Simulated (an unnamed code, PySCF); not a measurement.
What PBE and CCSD(T) cost for C2H6AlBClN

C2H6AlBClN (SMILES [BH2][Al]([NH2])[C](=C)Cl) has 12 atoms, and is taken here as neutral and with spin multiplicity 1. A run at the CCSD(T)/def2-TZVPP level (292 basis functions) took 4.8 min in the unnamed code, on 4 threads of an Arm Neoverse V2.

Neighbour distances include: C–Cl 1.75 Å, Al–N 1.77 Å, Al–C 1.96 Å, Al–B 2.13 Å. Single points, run with the unnamed code. Hardware for each run: 4 threads of an Arm Neoverse V2.

Method     Basis                       Energy (hartree)  Correlation energy (hartree)  HOMO–LUMO gap (eV)  Dipole (D)  Wall time  Notes
PBE-D4     def2-TZVPP (292 functions)  −861.57800        –                             2.59                1.31        3.2 s      also forces
r²SCAN-D4  def2-TZVPP (292 functions)  −861.96036        –                             3.20                1.43        6.5 s      also forces
B3LYP-D4   def2-TZVPP (292 functions)  −862.18041        –                             4.42                1.42        7.0 s      also forces
PBE0-D4    def2-TZVPP (292 functions)  −861.65588        –                             4.84                –           4.3 s
ωB97X-V    def2-TZVPP (292 functions)  −861.96027        –                             9.39                –           11 s
B2PLYP     def2-TZVPP (292 functions)  −861.72664        –                             –                   –           8.0 s      14 frozen orbitals
MP2        def2-QZVPP (548 functions)  −860.83429        −0.95934                      –                   –           33 s       14 frozen orbitals
CCSD(T)    def2-TZVPP (292 functions)  −860.83975        −0.99212                      –                   –           4.8 min    14 frozen orbitals

At the same numerical settings on the same kind of machine, r²SCAN-D4/def2-TZVPP took about 2.0 times as long as PBE-D4/def2-TZVPP, and B3LYP-D4/def2-TZVPP about 2.2 times. No ratio to PBE-D4/def2-TZVPP is drawn for the other higher levels, since the runs differ in settings.

Neighbour distances include: C–Cl 1.75 Å, Al–N 1.77 Å, Al–C 1.96 Å, Al–B 2.13 Å. Single points with forces, run with PySCF 2.14.0. Each one ran with 1 thread of an Intel Xeon at 2.7 GHz.

Method  Basis                     Energy (hartree)  Correlation energy (hartree)  HOMO–LUMO gap (eV)  Dipole (D)  Notes
SVWN5   6-31G (74 functions)      −857.89260        –                             2.39                1.67
HF      def2-SVP (122 functions)  −859.41965        –                             11.00               1.62
PBE0    def2-SVP (122 functions)  −861.21972        –                             4.77                1.43
MP2     def2-SVP (122 functions)  −860.12310        −0.70345                      –                   –           14 frozen orbitals

No ratio to SVWN5/6-31G is drawn for PBE0/def2-SVP or MP2/def2-SVP, since the runs differ in settings.

The CCSD(T)/def2-TZVPP run was launched with:
    dft run in.yaml --threads 4 --pin off --events-out ev --progress --plain --max-ram 10444MiB

Each time is the wall time of a single run on a shared host, where other jobs can slow it. The unnamed code was a development build of December 2026, and later builds may differ in speed. Unless noted, its times include a search for a lower state from other starts. Results belong to these settings; their convergence is not shown here.
